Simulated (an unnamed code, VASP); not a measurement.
Ca2PdS3: results and run times by method

The system is a crystal of composition Ca2PdS3. A relaxation of cell and atoms at the r²SCAN+rVV10 level (6 atoms, 8×8×8 k mesh) needed 5.6 min in the unnamed code, on 2 threads of an Intel Xeon at 2.5 GHz (Skylake/Cascade Lake).

Starting cell: 6 atoms, space group Immm, edges of 7.832 Å, angles of 152.5°, 146.1° and 44.2°, 20.57 Å³ per atom. Relaxation of cell and atoms, computed with the unnamed code. Settings: plane waves to 500 eV with PAW; an 8×8×8 k mesh; no spin polarisation. r²SCAN+rVV10 took 5.6 min on 2 threads of an Intel Xeon at 2.5 GHz (Skylake/Cascade Lake). Result: relaxed volume 21.04 Å³/atom, no gap.

The cell is the same as at the start above. Single point with forces and stress, computed with VASP 6.6.1. Settings: plane waves to 500 eV with PAW (Ca_sv, Pd, S); a 6×6×6 k mesh; no spin polarisation; PBEsol. Result: no gap, pressure 0.1 GPa, largest force 0.015 eV/Å.

The r²SCAN+rVV10 run was launched with:
    dft run input.yaml --threads 2 --pin off --max-ram 2211MiB --backend cpu --events-out ev --progress --plain --runs-dir out

Times are wall-clock times, each measured once on a shared host, where other jobs can slow it. The times of the unnamed code are those of a development build of December 2026. The results hold for the settings shown, and need not be converged.
